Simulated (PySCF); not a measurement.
# C2H8BBrO2 at 3 levels of theory: results, times and hardware

C2H8BBrO2 (SMILES C[O+](C)[BH-](O)Br) has 14 atoms, and is taken here as neutral and with spin multiplicity 1. An NMR calculation at the PBE0/pcSseg-1 level (166 basis functions) finished in 18 s in PySCF, on 1 thread of an Intel Xeon Platinum 8375C (Ice Lake). Every run below took under a minute.

Neighbour distances include: B–Br 2.00 Å, C–O 1.42 to 1.43 Å, B–O 1.40 to 1.67 Å, O–H 0.95 Å. NMR calculations, computed with PySCF 2.14.0 (with in-house routines). Settings: density fitting. Each run used 1 thread of an Intel Xeon Platinum 8375C (Ice Lake).
- B97-D (3-21G, 83 functions): 11 s; mean C shielding 149.9 ppm, mean H shielding 29.56 ppm, HOMO–LUMO gap 6.30 eV
- PBE0 (pcSseg-1, 166 functions): 18 s; mean C shielding 124.8 ppm, mean H shielding 28.05 ppm, HOMO–LUMO gap 8.13 eV
- mPW1PW91 (pcSseg-1, 166 functions; continuum solvent, acetone; also field gradients): 20 s; mean C shielding 123.4 ppm, mean H shielding 27.91 ppm, HOMO–LUMO gap 9.21 eV

No ratio to B97-D/3-21G is drawn for PBE0/pcSseg-1 or mPW1PW91/pcSseg-1, since the runs differ in settings.

Times are wall-clock times, each measured once on a shared host, where other jobs can slow it. The results hold for the settings shown, and need not be converged.
